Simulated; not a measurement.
# What LDA and CCSD(T) cost for C2H2Cl3F3GeO

C2H2Cl3F3GeO (SMILES FC(F)(F)C[O][Ge]([Cl])([Cl])[Cl]) has 12 atoms, and is taken here as neutral and with spin multiplicity 1. A run at the CCSD(T)/def2-TZVPP level (388 basis functions) took 17 s, on one NVIDIA H100 GPU and 4 threads of an AMD EPYC 7R13 (Zen 3). Every run below took under a minute.

Neighbour distances include: Ge–Cl 2.10 to 2.12 Å, Ge–O 1.75 Å, C–F 1.33 to 1.34 Å, C–O 1.40 Å. Single points, computed with an electronic-structure code. Each one ran with one NVIDIA H100 GPU and 4 threads of an AMD EPYC 7R13 (Zen 3).

| Method | Basis | Energy (hartree) | Correlation energy (hartree) | HOMO–LUMO gap (eV) | Dipole (D) | Wall time | Notes |
| --- | --- | --- | --- | --- | --- | --- | --- |
| LDA | def2-TZVPP (388 functions) | −3899.46083 | – | 4.71 | – | 2.7 s |  |
| revPBE-D4 | def2-TZVPP (388 functions) | −3909.64630 | – | 4.92 | – | 3.0 s |  |
| B97M-V | def2-TZVPP (388 functions) | −3909.31138 | – | 5.74 | – | 3.6 s |  |
| r²SCAN-D4 | def2-TZVPP (388 functions) | −3909.89222 | – | 5.51 | 1.66 | 3.1 s | also forces |
| HSE06-D4 | def2-TZVPP (388 functions) | −3908.98827 | – | 6.75 | – | 3.0 s |  |
| PBE0-D4 | def2-TZVPP (388 functions) | −3909.02990 | – | 7.53 | – | 2.4 s |  |
| r²SCANh-D4 | def2-TZVPP (388 functions) | −3909.85538 | – | 6.48 | – | 3.2 s |  |
| B2PLYP | def2-TZVPP (388 functions) | −3909.15573 | – | – | – | 2.5 s | 30 frozen orbitals |
| MP2 | def2-QZVPP (701 functions) | −3906.99132 | −2.53307 | – | – | 5.5 s | 30 frozen orbitals |
| RPA@PBE | def2-TZVPP (388 functions) | −3907.44060 | −3.22563 | – | – | 7.5 s | 30 frozen orbitals |
| CCSD(T) | def2-TZVPP (388 functions) | −3906.58831 | −2.22937 | – | – | 17 s | 30 frozen orbitals |

No ratio to LDA/def2-TZVPP is drawn for the higher levels, because of different settings or a GPU on a shared host.

The CCSD(T)/def2-TZVPP run was launched with `dft run in.yaml --threads 4 --pin off --events-out ev --progress --plain --max-ram 66560MiB --backend cuda --devices 0, --max-vram 37GiB`.

Times are wall-clock times, each measured once on a shared host, where other jobs can slow it. Other jobs may have used the GPU too. The program was a development build of December 2026, and later builds may differ in speed. Unless noted, its times include a search for a lower state from other starts. The results hold for the settings shown, and need not be converged.
